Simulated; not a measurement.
# C7H9: results and run times by method

C7H9 (SMILES C=CC1=CCC[CH+]1) has 16 atoms, and is taken here with a charge of +1 and with spin multiplicity 1. A run at the r²SCAN-D4/def2-SVP level (143 basis functions) needed 1.8 s, on 4 threads of an Arm Neoverse V1.

Neighbour distances: C–C 1.33 to 1.52 Å, C–H 1.08 to 1.10 Å. Single points, run with an electronic-structure code. Each one ran with 4 threads of an Arm Neoverse V1.

| Method | Basis | Energy (hartree) | Wall time | Notes |
| --- | --- | --- | --- | --- |
| r²SCAN-D4 | def2-SVP (143 functions) | −271.47161 | 1.8 s | no search from other starts |
| HF | STO-3G (44 functions) | −266.80869 | 0.18 s |  |

No cost ratio is given, since the runs differ in settings.

The r²SCAN-D4/def2-SVP run was launched with `dft run input.yaml --threads 4 --pin off --max-ram 7830MiB --events-out events.jsonl --progress --plain --runs-dir runs`.

Times are wall-clock times, each measured once on a host shared with other jobs, which makes it rough. The times of the program are those of a development build of December 2026. Unless noted, its times include a search for a lower state from other starts. The results hold for the settings shown, and need not be converged.
